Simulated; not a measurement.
# What r²SCAN and CCSD(T) cost for C6H9NSi

C6H9NSi (SMILES C=CC1=CC(N)=C[SiH2]1) has 17 atoms, and is taken here as neutral and with spin multiplicity 1. A run at the CCSD(T)/def2-SVP level (161 basis functions) finished in 92 s, on 2 threads of an Arm Neoverse V2.

Neighbour distances include: Si–C 1.84 to 1.90 Å, C–N 1.37 Å, C–C 1.34 to 1.48 Å, Si–H 1.50 Å. Single points, computed with an electronic-structure code. Each one ran with 2 threads of an Arm Neoverse V2.

| Method | Basis | Energy (hartree) | Correlation energy (hartree) | Wall time | Notes |
| --- | --- | --- | --- | --- | --- |
| MP2 | def2-TZVPP (385 functions) | −577.18320 | −1.28022 | 27 s | 12 frozen orbitals |
| CCSD(T) | def2-SVP (161 functions) | −576.64380 | −1.16219 | 92 s | 12 frozen orbitals |

No cost ratio is given, since the runs differ in settings.

Another geometry was used too. Neighbour distances include: Si–C 1.86 to 1.90 Å, C–N 1.38 Å, C–C 1.33 to 1.46 Å, Si–H 1.47 Å. Single point, computed with an electronic-structure code. Settings: def2-SVP (161 functions); no search from other starts. r²SCAN-D4 took 4.8 s on 2 threads of an Arm Neoverse V2. Result: energy −577.75439 hartree, HOMO–LUMO gap 2.59 eV.

The CCSD(T)/def2-SVP run was launched with `dft run input.yaml --threads 2 --pin off --max-ram 5220MiB --events-out events.jsonl --progress --plain --runs-dir runs`.

Each time is the wall time of a single run on a host shared with other jobs, which makes it rough. The program was a development build of December 2026, and later builds may differ in speed. Unless noted, its times include a search for a lower state from other starts. Results belong to these settings; their convergence is not shown here.
